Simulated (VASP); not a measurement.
# SnSe (Fm-3m) in VASP: a series of runs

SnSe is run at these levels: r2SCAN, PBEsol, pbe exchange, lyp correlation, BLYP; tasks: band structure, elastic constants.

All numbers are computed with VASP 6.6.1; they aren't measurements. Logs are shortened: lines on timing, memory, paths and dates and some standing lists are left out, and cuts for length are marked.

**1. The cell of the first run**

Symmetry: Fm-3m, No. 225, cubic system. The conventional cell has a = 6.020 Å, b = 6.020 Å, c = 6.020 Å, α = 90.00°, β = 90.00°, γ = 90.00°. Sn (site symmetry m-3m) has 6 Se at 3.01 Å within 4.0 Å. Within 4.0 Å of Se (site symmetry m-3m) lie 6 Sn at 3.01 Å.

**2. Band structure, r2SCAN**

INCAR

```
METAGGA = R2SCAN ; ISMEAR = 0
SIGMA = 0.03 ; LWAVE = F
LCHARG = F ; NBANDS = 32
PREC = Accurate ; LASPH = T
LREAL = F ; ALGO = Normal
EDIFF = 1E-7 ; NELM = 120
GGA_COMPAT = F ; ENCUT = 480
EFERMI = MIDGAP ; LMIXTAU = T
```

KPOINTS

```
Automatic mesh
0
Gamma
  8 8 8
  0 0 0
```

KPOINTS_OPT

```
path GXWKGLUWLK,UX
32
line-mode
reciprocal
 0.0000000000  0.0000000000  0.0000000000  G
 0.5000000000  0.0000000000  0.5000000000  X

 0.5000000000  0.0000000000  0.5000000000  X
 0.5000000000  0.2500000000  0.7500000000  W

 0.5000000000  0.2500000000  0.7500000000  W
 0.3750000000  0.3750000000  0.7500000000  K

 0.3750000000  0.3750000000  0.7500000000  K
 0.0000000000  0.0000000000  0.0000000000  G

 0.0000000000  0.0000000000  0.0000000000  G
 0.5000000000  0.5000000000  0.5000000000  L

 0.5000000000  0.5000000000  0.5000000000  L
 0.6250000000  0.2500000000  0.6250000000  U

 0.6250000000  0.2500000000  0.6250000000  U
 0.5000000000  0.2500000000  0.7500000000  W

 0.5000000000  0.2500000000  0.7500000000  W
 0.5000000000  0.5000000000  0.5000000000  L

 0.5000000000  0.5000000000  0.5000000000  L
 0.3750000000  0.3750000000  0.7500000000  K

 0.6250000000  0.2500000000  0.6250000000  U
 0.5000000000  0.0000000000  0.5000000000  X
```

POSCAR

```
SnSe
1.0
    0.0000000000      3.0100000000      3.0100000000
    3.0100000000      0.0000000000      3.0100000000
    3.0100000000      3.0100000000      0.0000000000
Sn Se
1 1
Direct
    0.0000000000      0.0000000000      0.0000000000
    0.5000000000      0.5000000000      0.5000000000
```

Potentials or basis: VASP PAW PBE potentials, release 64 (Sn_d, Se).

The run is started by

```bash
> cat potpaw_PBE.64/Sn_d/POTCAR potpaw_PBE.64/Se/POTCAR > POTCAR
> mpirun -np 1 vasp_std > vasp.out
```

OUTCAR:

```text
METAGGA = R2SCAN
   ISMEAR = 0
   PREC = Accurate
   LASPH = T
   LREAL = F
   EDIFF = 1E-7
   NELM = 120
   ENCUT = 480
   EFERMI = MIDGAP

 ion  position               nearest neighbor table
   1  0.000  0.000  0.000-   2 3.01   2 3.01   2 3.01   2 3.01   2 3.01   2 3.01
   2  0.500  0.500  0.500-   1 3.01   1 3.01   1 3.01   1 3.01   1 3.01   1 3.01

  LATTYP: Found a face centered cubic cell.
 ALAT       =     6.0200000000

  Lattice vectors:

 A1 = (   0.0000000000,   3.0100000000,   3.0100000000)
 A2 = (   3.0100000000,   0.0000000000,   3.0100000000)
 A3 = (   3.0100000000,   3.0100000000,   0.0000000000)

Analysis of symmetry for initial positions (statically):
=====================================================================
 Subroutine PRICEL returns:
 Original cell was already a primitive cell.

 Routine SETGRP: Setting up the symmetry group for a
 face centered cubic supercell.

 Subroutine GETGRP returns: Found 48 space group operations
 (whereof 48 operations were pure point group operations)
 out of a pool of 48 trial point group operations.

The static configuration has the point symmetry O_h .

Analysis of symmetry for dynamics (positions and initial velocities):
=====================================================================
 Subroutine PRICEL returns:
 Original cell was already a primitive cell.

 Routine SETGRP: Setting up the symmetry group for a
 face centered cubic supercell.

 Subroutine GETGRP returns: Found 48 space group operations
 (whereof 48 operations were pure point group operations)
 out of a pool of 48 trial point group operations.

The dynamic configuration has the point symmetry O_h .

 Subroutine INISYM returns: Found 48 space group operations
 (whereof 48 operations are pure point group operations),
 and found     1 'primitive' translations

----------------------------------------------------------------------------------------

                                     Primitive cell

  volume of cell :      54.5418

  direct lattice vectors                    reciprocal lattice vectors
     0.000000000  3.010000000  3.010000000    -0.166112957  0.166112957  0.166112957
     3.010000000  0.000000000  3.010000000     0.166112957 -0.166112957  0.166112957
     3.010000000  3.010000000  0.000000000     0.166112957  0.166112957 -0.166112957

  length of vectors
     4.256782823  4.256782823  4.256782823     0.287716081  0.287716081  0.287716081

  position of ions in fractional coordinates (direct lattice)
     0.000000000  0.000000000  0.000000000
[... 80 lines left out ...]
   EDIFFG = 0.1E-05   stopping-criterion for IOM
   NSW    =      0    number of steps for IOM
   IBRION =     -1    ionic relax: 0-MD 1-quasi-New 2-CG
   NFREE  =      0    steps in history (QN), initial steepest desc. (CG)
   ISIF   =      2    stress and relaxation
   ISYM   =      2    0-nonsym 1-usesym 2-fastsym
   POTIM  = 0.5000    time-step for ionic-motion
   TEBEG  =    0.0;   TEEND  =   0.0 temperature during run

   SCALEE = 1.0000    scale energy and forces
   PSTRESS=    0.0 pullay stress
   NELECT =      20.0000    total number of electrons
   NUPDOWN=      -1.0000    fix difference up-down
   EMIN   =  10.00;   EMAX   =-10.00  energy-range for DOS
   EFERMI =   0.00;   METHOD = MIDGAP
   ISMEAR =     0;   SIGMA  =   0.03  broadening in eV -4-tet -1-fermi 0-gaus
   EFERMI_NEDOS =   21; number of points for ismear=-14 and -15
   IALGO  =     38    algorithm
   IMIX   =      4    mixing-type and parameters
     AMIX     =   0.40;   BMIX     =  1.00
     AMIX_MAG =   1.60;   BMIX_MAG =  1.00
  volume/ion in A,a.u.               =      27.27       184.03
  Fermi-wavevector in a.u.,A,eV,Ry     =   1.171768  2.214321 18.681350  1.373040
  Thomas-Fermi vector in A             =   2.308207
   LORBIT       =      0    0 simple, 1 ext, 2 COOP (PROOUT), +10 PAW based schemes
   METAGGA = R2SCAN    functional components
   LHFCALC =     F    Hartree Fock is set to
   AEXX    =    0.0000 exact exchange contribution
   IVDW    =     0    specifies the selected vdW correction
   LEPSILON=     F    determine dielectric tensor
   LRPA    =     F    only Hartree local field effects (RPA)

   CSHIFT  =0.1000    complex shift for real part using Kramers Kronig

   OMEGAMAX=  -1.0    maximum frequency
 non-spin polarized calculation
 Gauss-broadening in eV      SIGMA  =   0.03
  energy-cutoff  :      480.00
  volume of cell :       54.54
 maximum number of plane-waves:      1316
   NGX = 15   NGY = 15   NGZ = 15

 number of electron      19.9999988 magnetization

 Free energy of the ion-electron system (eV)
  ---------------------------------------------------
  ext. energy  EPLUGINS =         0.00000000
  ---------------------------------------------------
  free energy    TOTEN  =       -39.87795769 eV

  energy without entropy =      -39.87795769  energy(sigma->0) =      -39.87795769

 E-fermi :   5.9358     XC(G=0): -10.1903

 val. band max:        5.7084222941   @ k =   0.5000   0.0000   0.0000
 cond. band min:       6.1631840648   @ k =   0.5000   0.0000   0.0000
 fundamental gap:      0.4547617707
 Fermi energy:         5.9358031794

 k-point     1 :       0.0000    0.0000    0.0000
  band No.  band energies     occupation
      1     -16.8415      2.00000
      2     -16.8415      2.00000
      3     -16.8392      2.00000
      4     -16.8392      2.00000
      5     -16.8392      2.00000
      6      -9.0168      2.00000
[... 589 lines left out ...]
     21      21.4648      0.00000
     22      23.6499      0.00000

 [... further k-points ...]

 [bands above 22 left out]

------------------------ aborting loop because EDIFF is reached ----------------------------------------

  FORCE on cell =-STRESS in cart. coord.  units (eV):
  Direction    XX          YY          ZZ          XY          YZ          ZX
  --------------------------------------------------------------------------------------
  -------------------------------------------------------------------------------------
  Total       -0.0418688     -0.0418688     -0.0418688     -0.0000000      0.0000000      0.0000000
  in kB       -1.2299065     -1.2299065     -1.2299065     -0.0000000      0.0000000      0.0000000
  external PRESSURE =      -1.2299065 kB  Pullay stress =       0.0000000 kB

 VOLUME and BASIS-vectors are now :
 -----------------------------------------------------------------------------
  energy-cutoff  :      480.00
  volume of cell :       54.54
      direct lattice vectors                 reciprocal lattice vectors
     0.000000000  3.010000000  3.010000000    -0.166112957  0.166112957  0.166112957
     3.010000000  0.000000000  3.010000000     0.166112957 -0.166112957  0.166112957
     3.010000000  3.010000000  0.000000000     0.166112957  0.166112957 -0.166112957

 POSITION                                       TOTAL-FORCE (eV/Angst)
 -----------------------------------------------------------------------------------
      0.00000      0.00000      0.00000         0.000000      0.000000     -0.000000
      3.01000      3.01000      3.01000         0.000000     -0.000000      0.000000
 -----------------------------------------------------------------------------------
    total drift:                               -0.000000      0.000000      0.000000

  FREE ENERGIE OF THE ION-ELECTRON SYSTEM (eV)
  ---------------------------------------------------
  free  energy   TOTEN  =       -39.8779576906 eV

  energy  without entropy=      -39.8779576906  energy(sigma->0) =      -39.87795769
```

OSZICAR:

```text
N       E                     dE             d eps       ncg     rms          rms(c)
DAV:   1     0.145028821976E+03    0.14503E+03   -0.77360E+03  2192   0.759E+02
DAV:   2    -0.196811799334E+02   -0.16471E+03   -0.15053E+03  1960   0.308E+02
DAV:   3    -0.426153495553E+02   -0.22934E+02   -0.22679E+02  2256   0.697E+01
DAV:   4    -0.433298198310E+02   -0.71447E+00   -0.71406E+00  2224   0.127E+01
DAV:   5    -0.433425648152E+02   -0.12745E-01   -0.12744E-01  2432   0.176E+00    0.360E+00
DAV:   6    -0.398083686903E+02    0.35342E+01   -0.81793E-01  2192   0.789E+00    0.248E+00
DAV:   7    -0.397391225658E+02    0.69246E-01   -0.39238E-01  1904   0.378E+00    0.102E+00
DAV:   8    -0.398232767702E+02   -0.84154E-01   -0.35870E-01  1864   0.265E+00    0.519E-01
DAV:   9    -0.398632812342E+02   -0.40004E-01   -0.26962E-02  2232   0.696E-01    0.403E-01
DAV:  10    -0.398764352327E+02   -0.13154E-01   -0.36512E-02  1960   0.841E-01    0.123E-01
[... 108 further cycles ...]
DAV:   9    -0.517838101506E+04   -0.10794E-06     1568
DAV:  10    -0.517838101507E+04   -0.49813E-08     1512
       N       E                     dE             ncg
DAV:   1     0.182251701190E+05   -0.76138E+03       72
DAV:   2     0.180615583203E+05   -0.16361E+03       72
DAV:   3     0.180378089248E+05   -0.23749E+02       80
DAV:   4     0.180369300277E+05   -0.87890E+00       72
DAV:   5     0.180369122814E+05   -0.17746E-01       88
DAV:   6     0.180369114977E+05   -0.78373E-03       80
DAV:   7     0.180369114488E+05   -0.48883E-04      104
DAV:   8     0.180369114487E+05   -0.70329E-07       80
```

stdout:

```text
POSCAR found type information on POSCAR SnSe
 POSCAR found :  2 types and       2 ions
 scaLAPACK will be used
 -----------------------------------------------------------------------------
|                                                                             |
|                                                                             |
|     You enforced a specific xc type in the INCAR file but a different       |
|     I HOPE YOU KNOW WHAT YOU ARE DOING!                                     |
|                                                                             |
 -----------------------------------------------------------------------------

 LDA part: xc-table for (None), standard interpolation
 POSCAR, INCAR and KPOINTS ok, starting setup
 FFT: planning ... GRIDC
 FFT: planning ... GRID_SOFT
 FFT: planning ... GRID
 WAVECAR not read
 entering main loop
 Start KPOINTS_OPT (optional k-point list driver)
k-point batch [1-29\320]
k-point batch [30-58\320]
k-point batch [59-87\320]
k-point batch [88-116\320]
k-point batch [117-145\320]
k-point batch [146-174\320]
k-point batch [175-203\320]
k-point batch [204-232\320]
k-point batch [233-261\320]
k-point batch [262-290\320]
k-point batch [291-319\320]
k-point batch [320-320\320]
```

It took 16 min on 1 thread of Intel Xeon Platinum 8488C (Sapphire Rapids), shared host; peak memory 0.21 GiB.

What came out:

```
Free energy             : -39.8780 eV
Pressure                : -0.1 GPa
Band gap along the path : 0.01 eV
```

Levels at the corners of the path, in eV from the valence-band top:
```csv
point,band 6,band 7,band 8,band 9,band 10,band 11,band 12,band 13,band 14,band 15
Γ,-14.84,-5.37,-2.76,-2.76,-2.76,4.24,4.24,4.24,5.92,5.92
X,-13.57,-6.47,-6.07,-4.22,-4.22,3.00,5.34,5.34,6.04,10.50
X,-13.57,-6.47,-6.07,-4.22,-4.22,3.00,5.34,5.34,6.04,10.50
W,-13.54,-7.48,-5.29,-5.29,-1.23,1.32,4.76,4.76,7.32,7.32
W,-13.54,-7.48,-5.29,-5.29,-1.23,1.32,4.76,4.76,7.32,7.32
K,-13.58,-7.59,-5.65,-3.73,-2.90,3.17,3.47,5.32,5.36,10.02
K,-13.58,-7.59,-5.65,-3.73,-2.90,3.17,3.47,5.32,5.36,10.02
Γ,-14.84,-5.37,-2.76,-2.76,-2.76,4.24,4.24,4.24,5.92,5.92
Γ,-14.84,-5.37,-2.76,-2.76,-2.76,4.24,4.24,4.24,5.92,5.92
L,-13.87,-8.69,-2.49,-2.49,-0.12,0.34,1.02,1.02,8.45,10.29
L,-13.87,-8.69,-2.49,-2.49,-0.12,0.34,1.02,1.02,8.45,10.29
U,-13.58,-7.59,-5.65,-3.73,-2.90,3.17,3.47,5.32,5.36,10.02
U,-13.58,-7.59,-5.65,-3.73,-2.90,3.17,3.47,5.32,5.36,10.02
W,-13.54,-7.48,-5.29,-5.29,-1.23,1.32,4.76,4.76,7.32,7.32
W,-13.54,-7.48,-5.29,-5.29,-1.23,1.32,4.76,4.76,7.32,7.32
L,-13.87,-8.69,-2.49,-2.49,-0.12,0.34,1.02,1.02,8.45,10.29
L,-13.87,-8.69,-2.49,-2.49,-0.12,0.34,1.02,1.02,8.45,10.29
K,-13.58,-7.59,-5.65,-3.73,-2.90,3.17,3.47,5.32,5.36,10.02
U,-13.58,-7.59,-5.65,-3.73,-2.90,3.17,3.47,5.32,5.36,10.02
X,-13.57,-6.47,-6.07,-4.22,-4.22,3.00,5.34,5.34,6.04,10.50
```

Caveat: the PAW data sets were made with another functional, which shifts forces and pressure a little; spin-orbit coupling is left out, which moves the levels of the heavy elements.

**3. Elastic constants, PBEsol**

INCAR

```
SYSTEM = SnSe
PREC = Accurate
ENCUT = 600
EDIFF = 1E-8
ISMEAR = 0
SIGMA = 0.01
LREAL = .False.
LASPH = .True.
NELM = 80
ALGO = Normal
ISIF = 3
LWAVE = .False.
LCHARG = .False.
GGA = PS
NBANDS = 17
IBRION = 6
NFREE = 2
POTIM = 0.015
NSW = 1
```

KPOINTS

```
regular mesh
0
Gamma
  6 6 6
  0 0 0
```

POSCAR is that of step 2.

Potentials or basis: VASP PAW PBE potentials, release 64 (Sn_d, Se).

The run is started by

```bash
> cat potpaw_PBE.64/Sn_d/POTCAR potpaw_PBE.64/Se/POTCAR > POTCAR
> mpirun -np 1 vasp_std > vasp.out
```

Run time: 9 min. Hardware: 1 thread of Intel Xeon Platinum 8488C (Sapphire Rapids), shared host; peak memory 0.31 GiB.

Results (log left out):

| Property | Result |
| --- | --- |
| Elastic constants C11, C12, C44 | 123, 9, 19 GPa |
| Voigt bulk modulus | 47 GPa |
| Highest phonon frequency at Γ, LO-TO splitting left out | 0 cm⁻¹ |

Phonon frequencies in cm⁻¹ (negative: imaginary):
```tsv
q point	frequencies
(0.000, 0.000, 0.000)	-14 -14 -14 0 0 0
```

Elastic tensor in Voigt notation (GPa, in the Cartesian axes of the cell as first typed):
```
123   9   9   0   0   0
  9 123   9   0   0   0
  9   9 123   0   0   0
  0   0   0  19   0   0
  0   0   0   0  19   0
  0   0   0   0   0  19
```

Clamped-ion elastic tensor (GPa):
```
123   9   9   0   0   0
  9 123   9   0   0   0
  9   9 123   0   0   0
  0   0   0  19   0   0
  0   0   0   0  19   0
  0   0   0   0   0  19
```

Pressure term: the cell is under a tension of 2.2 GPa (a pressure of −2.2 GPa), the mean of the first three numbers on OUTCAR's first "in kB" line. That line isn't among those quoted here. With IBRION = 6, VASP's tables follow a convention in which the nine constants of the upper-left block (C11, C12, …, C33) lack the cell's pressure, while stability, moduli and sound speeds follow from the slopes of stress against strain, which include it. So 2.2 GPa was taken from those nine, and the others, such as C44, are unchanged. That makes C11 123 GPa in place of 125, and the Voigt bulk modulus 47 GPa in place of 49.

Caveat: the cell is under stress, which shifts elastic constants; some modes are imaginary; the PAW data sets were made with another functional, which shifts forces and pressure a little; spin-orbit coupling is left out, which moves the levels of the heavy elements.

**4. Elastic constants, pbe exchange, lyp correlation**

INCAR

```
ALGO = Normal
EDIFF = 1E-8
ENCUT = 500
GGA = LIBXC
GGA_COMPAT = False
IBRION = 6
ISIF = 3
ISMEAR = -1
LASPH = True
LCHARG = False
LIBXC1 = GGA_X_PBE
LIBXC2 = GGA_C_LYP
LREAL = False
LWAVE = False
NBANDS = 17
NELM = 120
NFREE = 2
NSW = 1
POTIM = 0.015
PREC = Accurate
SIGMA = 0.001
```

KPOINTS

```
k-points
0
Gamma
  6 6 6
```

POSCAR is that of step 3.

The run is started by

```bash
> cat potpaw_PBE.64/Sn_d/POTCAR potpaw_PBE.64/Se/POTCAR > POTCAR
> mpirun -np 1 vasp_std > vasp.out
```

Wall time 4.5 min (1 thread of AMD EPYC 9R45 (Zen 5), shared host); peak memory 0.22 GiB.

Results (log left out):

| Item | Value |
| --- | --- |
| Elastic constants C11, C12, C44 | 145, 18, 18 GPa |
| Voigt bulk modulus | 60 GPa |
| Highest phonon frequency at Γ, LO-TO splitting left out | 1 cm⁻¹ |

Phonon frequencies in cm⁻¹ (negative: imaginary):
| q point | frequencies |
| --- | --- |
| (0.000, 0.000, 0.000) | -8 -8 -8 1 1 1 |

Elastic tensor in Voigt notation (GPa, in the Cartesian axes of the cell as first typed):
```
145  18  18   0   0   0
 18 145  18   0   0   0
 18  18 145   0   0   0
  0   0   0  18   0   0
  0   0   0   0  18   0
  0   0   0   0   0  18
```

Clamped-ion elastic tensor (GPa):
```
145  18  18   0   0   0
 18 145  18   0   0   0
 18  18 145   0   0   0
  0   0   0  18   0   0
  0   0   0   0  18   0
  0   0   0   0   0  18
```

Pressure term: here the cell is under a pressure of 4.7 GPa, so 4.7 GPa was added to the nine constants of the upper-left block (C11, C12, …, C33). That makes C11 145 GPa in place of 140, and the Voigt bulk modulus 60 GPa in place of 56.

Caveat: the cell is under stress, which shifts elastic constants; the PAW data sets were made with another functional, which shifts forces and pressure a little; spin-orbit coupling is left out, which moves the levels of the heavy elements.

**5. Elastic constants, BLYP, collinear spin, zero start**

INCAR

```
PREC     = Accurate       # precision mode
ENCUT    = 500            # plane-wave cutoff, eV
EDIFF    = 1E-8           # SCF threshold, eV
ISMEAR   = -1             # smearing method
SIGMA    = 0.025          # smearing width, eV
LREAL    = False          # projectors in reciprocal space
LASPH    = True           # aspherical terms in the spheres
NELM     = 200            # most SCF steps
ALGO     = Normal         # electronic algorithm
ISIF     = 3              # what is computed and relaxed
LWAVE    = False          # write WAVECAR
LCHARG   = False          # write CHGCAR
ISPIN    = 2              # spin polarisation
MAGMOM   = 0 0            # initial moments
LORBIT   = 11             # projections on sites
NUPDOWN  = 0.0            # fixed moment
GGA      = B5             # functional
ALDAX    = 1.0          
AGGAX    = 1.0          
AGGAC    = 1.0          
ALDAC    = 0.0          
IBRION   = 6              # ionic algorithm
NFREE    = 2            
POTIM    = 0.015          # step
NSW      = 1              # ionic steps
GGA_COMPAT= False
```

KPOINTS

```
regular mesh
0
Gamma
  6 6 6
```

POSCAR is that of step 4.

The run is started by

```bash
> cat potpaw_PBE.64/Sn_d/POTCAR potpaw_PBE.64/Se/POTCAR > POTCAR
> mpirun -np 1 vasp_std > vasp.out
```

Wall time 12 min (1 thread of AMD EPYC 9R45 (Zen 5), shared host); peak memory 0.28 GiB.

The run converged. Its results:

```yaml
Net_moment: 0.00 μB per cell
Valence_electrons_inside_the_program's_atomic_spheres: Sn 12.07; Se 3.84
Elastic_constants_C11_C12_C44: 145, 18, 18 GPa
Voigt_bulk_modulus: 60 GPa
Highest_phonon_frequency_at_Γ_LO-TO_splitting_left_out: 5 cm⁻¹
```

Phonon frequencies in cm⁻¹ (negative: imaginary):
| q point | frequencies |
| --- | --- |
| (0.000, 0.000, 0.000) | -1 -1 -1 5 5 5 |

Elastic tensor in Voigt notation (GPa, in the Cartesian axes of the cell as first typed):
```
145  18  18   0   0   0
 18 145  18   0   0   0
 18  18 145   0   0   0
  0   0   0  18   0   0
  0   0   0   0  18   0
  0   0   0   0   0  18
```

Clamped-ion elastic tensor (GPa):
```
145  18  18   0   0   0
 18 145  18   0   0   0
 18  18 145   0   0   0
  0   0   0  18   0   0
  0   0   0   0  18   0
  0   0   0   0   0  18
```

Pressure term: here the cell is under a pressure of 4.7 GPa, so 4.7 GPa was added to the nine constants of the upper-left block (C11, C12, …, C33). That makes C11 145 GPa in place of 141, and the Voigt bulk modulus 60 GPa in place of 56.

Caveat: the cell is under stress, which shifts elastic constants; the PAW data sets were made with another functional, which shifts forces and pressure a little; spin-orbit coupling is left out, which moves the levels of the heavy elements; the total moment is fixed, so each spin has its own Fermi level.
